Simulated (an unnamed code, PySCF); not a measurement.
How long does CCSD(T) take for C4H12O4Zr?

C4H12O4Zr has 21 atoms, and is taken here as neutral and with spin multiplicity 1. A run at the CCSD(T)/def2-SVP level (203 basis functions) finished in 24 min in PySCF, on 4 threads of an Intel Xeon Platinum 8559C (Emerald Rapids).

Neighbour distances: Zr–O 1.89 to 1.99 Å, C–C 1.42 to 1.49 Å, O–H 0.95 to 0.96 Å, C–H 1.09 to 1.25 Å. No bond of normal length joins ZrH3O4 and C4H9, which come within 1.43 Å. The geometry comes from a search for a transition state. Single points, run with the unnamed code. Settings: def2-TZVPP; core potential. Each one ran with one NVIDIA H100 GPU and 4 threads of an AMD EPYC 7R13 (Zen 3).

Method     Energy (hartree)  Dipole (D)  Notes
PBE-D4     −507.48319        2.82        also forces
r²SCAN-D4  −507.77530        3.02        also forces
B3LYP-D4   −508.04280        3.10        also forces
PBE0-D4    −507.46310        3.13        also forces
ωB97M-V    −507.71818        3.24        also forces
B2PLYP     −507.55862        –
MP2        −506.84010        –
CCSD(T)    −506.95893        –

No ratio to PBE-D4 is drawn for the higher levels, because of different settings or a GPU on a shared host.

Neighbour distances: Zr–O 1.89 to 1.99 Å, C–C 1.42 to 1.49 Å, O–H 0.95 to 0.96 Å, C–H 1.09 to 1.25 Å. No bond of normal length joins ZrH3O4 and C4H9, which come within 1.43 Å. The geometry comes from a search for a transition state. Single points, computed with PySCF 2.14.0. Settings: density fitting; core potential. Each run used 4 threads of an Intel Xeon Platinum 8559C (Emerald Rapids).

Method     Basis                       Energy (hartree)  Correlation energy (hartree)  HOMO–LUMO gap (eV)  Dipole (D)  Wall time  Notes
PBE-D4     def2-TZVPP (472 functions)  −507.48351        –                             3.06                2.80        53 s
r²SCAN-D4  def2-TZVPP (472 functions)  −507.77557        –                             3.50                3.00        98 s
B3LYP-D4   def2-TZVPP (472 functions)  −508.04310        –                             4.88                3.08        47 s
PBE-QIDH   def2-TZVPP (472 functions)  −507.32925        –                             –                   –           48 s       8 frozen orbitals
MP2        def2-TZVPP (472 functions)  −506.83980        −2.04450                      –                   –           20 s       8 frozen orbitals
CCSD(T)    def2-SVP (203 functions)    −505.94251        −1.70709                      –                   –           24 min     8 frozen orbitals

On like hardware and at like settings, r²SCAN-D4/def2-TZVPP took about 1.8 times as long as PBE-D4/def2-TZVPP, and B3LYP-D4/def2-TZVPP about 0.89 times. A ratio under one can come from fewer iterations or a quieter host. No ratio to PBE-D4/def2-TZVPP is drawn for PBE-QIDH/def2-TZVPP, MP2/def2-TZVPP or CCSD(T)/def2-SVP, because of different settings or possibly different loads on the hosts.

The CCSD(T)/def2-SVP run was launched with:
    python input.py

Times are wall-clock times, each measured once on a shared host, where other jobs can slow it. The unnamed code was a development build of December 2026. The results hold for the settings shown, and need not be converged.
